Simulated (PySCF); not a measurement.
# TbN2H4: results and run times by method

TbN2H4 has 7 atoms, and is taken here with a charge of +2 and with spin multiplicity 1. A run at the CAM-B3LYP level (78 basis functions) took 4.5 s in PySCF, on 2 threads of an Arm Neoverse V2, building on an earlier run. Every run below took under ten seconds.

Neighbour distances: Tb–N 1.96 Å, Tb–H 2.71 to 2.72 Å, N–H 1.03 to 1.04 Å. Single points with forces, run with PySCF 2.14.0. Settings: Tb lcecp-2-SVP with ECP53, N def2-SVP, H def2-SVP (78 functions); density fitting; 7 f electrons in the core, outside the multiplicity; started from an earlier run. Each one ran with 2 threads of an Arm Neoverse V2.

| Method | Energy (hartree) | HOMO–LUMO gap (eV) | Wall time |
| --- | --- | --- | --- |
| revPBE | −154.55648 | 3.57 | 4.3 s |
| CAM-B3LYP | −154.43230 | 7.89 | 4.5 s |

No ratio is drawn from the two times, because of a start from an earlier run.

The CAM-B3LYP run was launched with `OMP_NUM_THREADS=2 python run.py`.

Times are wall-clock times, each measured once on a shared host, where other jobs can slow it. Results belong to these settings; their convergence is not shown here.
